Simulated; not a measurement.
# C6H11O at 2 levels of theory: results, times and hardware

C6H11O (SMILES CC(C)CCC#[O+]) has 18 atoms, and is taken here with a charge of +1 and with spin multiplicity 1. A run at the r²SCAN-D4/def2-SVP level (153 basis functions) needed 2.0 s, on 4 threads of an Arm Neoverse V1. Every run below took under ten seconds.

Neighbour distances: C–O 1.12 Å, C–C 1.38 to 1.57 Å, C–H 1.09 to 1.10 Å. Single points, computed with an electronic-structure code. Each one ran with 4 threads of an Arm Neoverse V1.

| Method | Basis | Energy (hartree) | Wall time | Notes |
| --- | --- | --- | --- | --- |
| r²SCAN-D4 | def2-SVP (153 functions) | −309.77731 | 2.0 s | no search from other starts |
| HF | STO-3G (46 functions) | −304.46245 | 0.20 s |  |

No ratio is drawn from the two times, since the runs differ in settings.

The r²SCAN-D4/def2-SVP run was launched with `dft run input.yaml --threads 4 --pin off --max-ram 7830MiB --events-out events.jsonl --progress --plain --runs-dir runs`.

Times are wall-clock times, each measured once on a host shared with other jobs, which makes it rough. The program was a development build of December 2026, and later builds may differ in speed. Unless noted, its times include a search for a lower state from other starts. Results belong to these settings; their convergence is not shown here.
